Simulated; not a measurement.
# What PBEsol and HSE06 cost for Hf31BiO64

The system is a supercell of composition Hf31BiO64 with a charge of −1 per cell. A run at the HSE06 level (96 atoms, 1×1×1 shifted k mesh) needed 52 s, on one NVIDIA GB200 GPU and 8 threads of an Arm Neoverse V2. Every run below took under a minute.

Cell: 96 atoms, edges of 10.192, 10.353 and 10.541 Å, angles of 90°, 99.6° and 90°, 11.42 Å³ per atom. Single point with forces, populations and analysis of states, computed with an electronic-structure code. Settings: plane waves to 420 eV with PAW; a 1×1×1 shifted k mesh; no spin polarisation; symmetry off. HSE06 took 52 s on one NVIDIA GB200 GPU and 8 threads of an Arm Neoverse V2. Result: gap 4.65 eV, largest force 0.297 eV/Å.

Starting cell: 96 atoms, edges of 10.192, 10.353 and 10.541 Å, angles of 90°, 99.6° and 90°, 11.42 Å³ per atom. Its atoms' positions may differ from those above. Relaxation of the atoms, computed with an electronic-structure code. Further output: populations. Settings: plane waves to 420 eV with PAW; a 1×1×1 shifted k mesh; no spin polarisation; symmetry off. PBEsol took 7.1 s on one NVIDIA GB200 GPU and 8 threads of an Arm Neoverse V2. Result: gap 3.35 eV.

The HSE06 run was launched with `dft run in.yaml --threads 8 --pin off --max-ram 118750MiB --runs-dir r --events-out ev --progress --plain --backend cuda --devices 0, --max-vram 170GiB`.

Each time is the wall time of a single run on a host shared with other jobs, which makes it rough. Other jobs may have used the GPU too. The times of the program are those of a development build of December 2026. Gaps lie between the cell's highest filled and lowest empty level on the k mesh. The results hold for the settings shown, and need not be converged.
